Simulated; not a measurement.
Timings for C2H9NO2Si: PBE, CCSD(T) and more

C2H9NO2Si (SMILES CO[Si](C)(N)O) has 15 atoms, and is taken here as neutral and with spin multiplicity 1. A run at the CCSD(T)/def2-TZVPP level (323 basis functions) took 9.0 s, on one NVIDIA H100 GPU and 2 threads of an AMD EPYC 7R13 (Zen 3).

Neighbour distances include: Si–O 1.64 to 1.65 Å, Si–N 1.70 Å, Si–C 1.86 Å, C–O 1.41 Å. Single points, run with an electronic-structure code. Each run used one NVIDIA H100 GPU and 2 threads of an AMD EPYC 7R13 (Zen 3).

Method     Basis                       Energy (hartree)  Correlation energy (hartree)  HOMO–LUMO gap (eV)  Dipole (D)  Wall time  Notes
PBE-D4     def2-TZVPP (323 functions)  −576.11595        –                             6.04                1.12        2.6 s      also forces
r²SCAN-D4  def2-TZVPP (323 functions)  −576.42636        –                             7.08                1.15        2.8 s      also forces
B3LYP-D4   def2-TZVPP (323 functions)  −576.64927        –                             7.74                1.21        5.5 s      also forces
PBE0-D4    def2-TZVPP (323 functions)  −576.16460        –                             8.35                –           3.4 s
ωB97X-V    def2-TZVPP (323 functions)  −576.46637        –                             12.71               –           4.4 s
B2PLYP     def2-TZVPP (323 functions)  −576.26766        –                             –                   –           2.7 s      10 frozen orbitals
MP2        def2-QZVPP (625 functions)  −575.64639        −1.25015                      –                   –           5.5 s      10 frozen orbitals
CCSD(T)    def2-TZVPP (323 functions)  −575.62337        −1.25087                      –                   –           9.0 s      10 frozen orbitals

No ratio to PBE-D4/def2-TZVPP is drawn for the higher levels, because of different settings or a GPU on a shared host.

The CCSD(T)/def2-TZVPP run was launched with:
    dft run in.yaml --threads 2 --pin off --events-out ev --progress --plain --max-ram 22528MiB --backend cuda --devices 0, --max-vram 18GiB

Each time is the wall time of a single run on a shared host, where other jobs can slow it. Other jobs may have used the GPU too. The program was a development build of December 2026, and later builds may differ in speed. Unless noted, its times include a search for a lower state from other starts. Results belong to these settings; their convergence is not shown here.
